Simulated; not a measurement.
# Timings for CH2ClFSi: PBE and PBE0

CH2ClFSi has 6 atoms, and is taken here as neutral and with spin multiplicity 1. A geometry optimisation at the PBE0-D4/def2-TZVP level (148 basis functions) finished in 59 s, on 2 threads of an Intel Xeon Platinum 8175M (Skylake). Every run below took under five minutes.

Neighbour distances at the start: Si–Cl 2.25 Å, Cl–F 1.92 Å, Si–C 1.81 Å, C–H 1.10 to 1.11 Å. Geometry optimisation, computed with an electronic-structure code. Settings: def2-TZVP (148 functions). PBE0-D4 took 59 s on 2 threads of an Intel Xeon Platinum 8175M (Skylake). Result: energy −888.37282 hartree, dipole 6.80 D.

Neighbour distances at the start: Si–Cl 2.01 Å, Cl–F 1.62 Å, Si–C 1.68 Å, C–H 1.08 Å. Geometry optimisation, computed with an electronic-structure code. Settings: def2-SVP (74 functions). PBE-D4 took 49 s on 2 threads of an Intel Xeon Platinum 8175M (Skylake). Result: energy −887.87637 hartree, dipole 4.81 D.

The PBE0-D4/def2-TZVP run was launched with `dft run in.yaml --threads 2 --pin off --events-out ev --progress --plain --max-ram 4352MiB`.

Each time is the wall time of a single run on a shared host, where other jobs can slow it. The program was a development build of December 2026, and later builds may differ in speed. Unless noted, its times include a search for a lower state from other starts. Results belong to these settings; their convergence is not shown here.
